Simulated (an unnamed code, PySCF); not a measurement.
C5H8ClFO at 4 levels of theory: results, times and hardware

C5H8ClFO (SMILES CCC(CF)C(=O)Cl) has 16 atoms, and is taken here as neutral and with spin multiplicity 1. A run at the CCSD(T)/def2-SVP level (156 basis functions) took 57 s in the unnamed code, on 4 threads of an Arm Neoverse V1.

Neighbour distances include: C–Cl 1.79 Å, C–F 1.37 Å, C–O 1.18 Å, C–C 1.51 to 1.54 Å. Single points, computed with the unnamed code. Each one ran with 4 threads of an Arm Neoverse V1.

Method   Basis                       Energy (hartree)  Correlation energy (hartree)  Wall time  Notes
MP2      def2-TZVPP (371 functions)  −829.47465        −1.51416                      13 s       12 frozen orbitals
CCSD(T)  def2-SVP (156 functions)    −828.67266        −1.29944                      57 s       12 frozen orbitals

No cost ratio is given, since the runs differ in settings.

Another geometry was used too. Neighbour distances include: C–Cl 1.77 Å, C–F 1.37 Å, C–O 1.18 Å, C–C 1.50 to 1.54 Å. NMR calculation with field gradients, run with PySCF 2.14.0 (with in-house routines). Settings: pcSseg-1 (183 functions); density fitting; PBE0 on 1 thread of an Arm Neoverse V1. Result: mean C shielding 112.0 ppm, mean H shielding 29.25 ppm, HOMO–LUMO gap 7.34 eV.

Neighbour distances include: C–Cl 1.77 Å, C–F 1.37 Å, C–O 1.18 Å, C–C 1.50 to 1.54 Å. Single point, computed with the unnamed code. Settings: def2-SVP (156 functions); no search from other starts. r²SCAN-D4 took 2.3 s on 4 threads of an Arm Neoverse V1. Result: energy −829.97325 hartree.

The CCSD(T)/def2-SVP run was launched with:
    dft run input.yaml --threads 4 --pin off --max-ram 7830MiB --events-out events.jsonl --progress --plain --runs-dir runs

Each time is the wall time of a single run on a host shared with other jobs, which makes it rough. The times of the unnamed code are those of a development build of December 2026. Unless noted, its times include a search for a lower state from other starts. The results hold for the settings shown, and need not be converged.
